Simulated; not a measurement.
# TlGeF3: results and run times by method

The system is a crystal of composition TlGeF3. A relaxation of cell and atoms at the r²SCAN+rVV10 level (10 atoms, 4×4×4 k mesh) took 61 s, on 4 threads of an AMD EPYC 7B13 (Zen 3).

Starting cell: 10 atoms, space group R3c, edges of 6.155 Å, angles of 67.3°, 19.05 Å³ per atom. Relaxation of cell and atoms, computed with an electronic-structure code. Further output: fields on a grid. Settings: plane waves to 500 eV with PAW; a 4×4×4 k mesh; no spin polarisation. r²SCAN+rVV10 took 61 s on 4 threads of an AMD EPYC 7B13 (Zen 3). Result: relaxed volume 18.58 Å³/atom, gap 3.68 eV.

Starting cell: 10 atoms, space group R3c, edges of 6.758 Å, angles of 58.7°, 21.19 Å³ per atom. Relaxation of cell and atoms, computed with an electronic-structure code. Settings: plane waves to 420 eV with PAW; a 4×4×4 k mesh; no spin polarisation. PBEsol took 59 s on 4 threads of an AMD EPYC 7B13 (Zen 3). Result: relaxed volume 19.05 Å³/atom, gap 3.40 eV.

The r²SCAN+rVV10 run was launched with `dft run input.yaml --threads 4 --pin off --max-ram 4608MiB --backend cpu --events-out ev --progress --plain --runs-dir out`.

Times are wall-clock times, each measured once on a host shared with other jobs, which makes it rough. The program was a development build of December 2026, and later builds may differ in speed. Gaps are read on the k mesh, which can miss the band edges. The results hold for the settings shown, and need not be converged.
